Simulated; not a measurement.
# How long does PBE0 take for C72H38?

C72H38 has 110 atoms, and is taken here with a charge of −1 and with spin multiplicity 2. A run at the PBE0-D4/def2-SVP level (1198 basis functions) finished in 23 s, on one NVIDIA H100 GPU and 11 threads of an AMD EPYC 7R13 (Zen 3). Every run below took under a minute.

Neighbour distances: C–C 1.23 to 1.43 Å, C–H 1.08 to 1.10 Å. Single points, computed with an electronic-structure code. Settings: def2-SVP (1198 functions); unrestricted; no search from other starts; density fitting. Each one ran with one NVIDIA H100 GPU and 11 threads of an AMD EPYC 7R13 (Zen 3).

| Method | Energy (hartree) | Wall time | Notes |
| --- | --- | --- | --- |
| PBE-D4 | −2760.89306 | 15 s | started from an earlier run |
| HF | −2746.29017 | 26 s | started from an earlier run |
| PBE0-D4 | −2761.04777 | 23 s |  |

No ratio to PBE-D4 is drawn for PBE0-D4, since the runs differ in settings. ⟨S²⟩ of the unrestricted determinant reaches 9.13, against 0.75 for a pure spin state.

The PBE0-D4 run was launched with `dft run in.yaml --threads 11 --pin off --events-out ev --progress --plain --max-ram 174080MiB --backend cuda --devices 0, --max-vram 75GiB`.

Each time is the wall time of a single run on a shared host, where other jobs can slow it. The program was a development build of December 2026, and later builds may differ in speed. Results belong to these settings; their convergence is not shown here.
